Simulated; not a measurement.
# Timings for CH12GeSi3: r²SCAN, CCSD(T) and more

CH12GeSi3 (SMILES C[SiH2][SiH2][GeH2][SiH3]) has 17 atoms, and is taken here as neutral and with spin multiplicity 1. A run at the CCSD(T)/def2-SVP level (160 basis functions) finished in 26 s, on 4 threads of an Arm Neoverse V2.

Neighbour distances include: Ge–Si 2.40 Å, Si–Si 2.35 Å, Si–C 1.90 Å, Ge–H 1.56 Å. Single points, run with an electronic-structure code. Each run used 4 threads of an Arm Neoverse V2.

| Method | Basis | Energy (hartree) | Correlation energy (hartree) | Wall time | Notes |
| --- | --- | --- | --- | --- | --- |
| MP2 | def2-TZVPP (373 functions) | −2987.89990 | −0.82743 | 9.6 s | 25 frozen orbitals |
| CCSD(T) | def2-SVP (160 functions) | −2987.25631 | −0.79902 | 26 s | 25 frozen orbitals |

No ratio is drawn from the two times, since the runs differ in settings.

Another geometry was used too. Neighbour distances include: Ge–Si 2.35 to 2.36 Å, Si–Si 2.32 Å, Si–C 1.90 Å, Ge–H 1.52 Å. Single point, run with an electronic-structure code. Settings: def2-SVP (160 functions); no search from other starts. r²SCAN-D4 took 2.0 s on 4 threads of an Arm Neoverse V2. Result: energy −2990.12856 hartree.

The CCSD(T)/def2-SVP run was launched with `dft run input.yaml --threads 4 --pin off --max-ram 7830MiB --events-out events.jsonl --progress --plain --runs-dir runs`.

Times are wall-clock times, each measured once on a host shared with other jobs, which makes it rough. The program was a development build of December 2026, and later builds may differ in speed. Unless noted, its times include a search for a lower state from other starts. The results hold for the settings shown, and need not be converged.
